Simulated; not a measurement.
# What PBE and CCSDTQ cost for GaBHCl

GaBHCl has 4 atoms, and is taken here as neutral and with spin multiplicity 1. A run at the CCSDTQ/STO-3G level (33 basis functions) needed 11 s, on 1 thread of an Arm Neoverse V1. Every run below took under five minutes.

Neighbour distances: Ga–Cl 2.15 Å, Ga–B 2.04 Å, Ga–H 1.55 Å. Single points, computed with an electronic-structure code. Each run used 1 thread of an Arm Neoverse V1.

| Method | Basis | Energy (hartree) | Correlation energy (hartree) | Wall time | Notes |
| --- | --- | --- | --- | --- | --- |
| PBE | cc-pVDZ (64 functions) | −2409.83383 | – | 22 s | unrestricted |
| r²SCAN | cc-pVDZ (64 functions) | −2410.30366 | – | 66 s | unrestricted |
| HF | cc-pVDZ (64 functions) | −2407.90805 | – | 6.5 s | unrestricted |
| B3LYP | cc-pVDZ (64 functions) | −2410.42959 | – | 14 s | unrestricted |
| PBE0 | cc-pVDZ (64 functions) | −2409.92128 | – | 12 s | unrestricted |
| ωB97M-V | cc-pVDZ (64 functions) | −2410.21932 | – | 48 s | unrestricted |
| B2PLYP | cc-pVDZ (64 functions) | −2409.76539 | – | 16 s | 20 frozen orbitals; unrestricted |
| MP2 | def2-SVP (69 functions) | −2407.73289 | −0.23931 | 3.1 s | 20 frozen orbitals; also forces |
| RPA@PBE | cc-pVDZ (64 functions) | −2408.30326 | −0.43661 | 29 s | 20 frozen orbitals; unrestricted |
| SC-NEVPT2(2,5) | 6-31G (53 functions) | −2407.65323 | – | 7.0 s | frozen core |
| CCSD(T) | cc-pVDZ (64 functions) | −2408.18079 | −0.27274 | 44 s | 20 frozen orbitals; unrestricted |
| CCSDT(Q) | cc-pVDZ (64 functions) | −2408.17990 | −0.29545 | 26 s | 20 frozen orbitals |
| CCSDTQ | STO-3G (33 functions) | −2380.36283 | −0.08920 | 11 s | 20 frozen orbitals |

No ratio to PBE/cc-pVDZ is drawn for the higher levels, because of different settings or searches for a lower state. ⟨S²⟩ of the unrestricted determinant reaches 0.88, against 0.00 for a pure spin state.

The CCSDTQ/STO-3G run was launched with `dft run in.yaml --threads 1 --pin off --events-out ev --progress --plain --max-ram 2393MiB`.

Each time is the wall time of a single run on a shared host, where other jobs can slow it. The times of the program are those of a development build of December 2026. Unless noted, its times include a search for a lower state from other starts. Results belong to these settings; their convergence is not shown here.
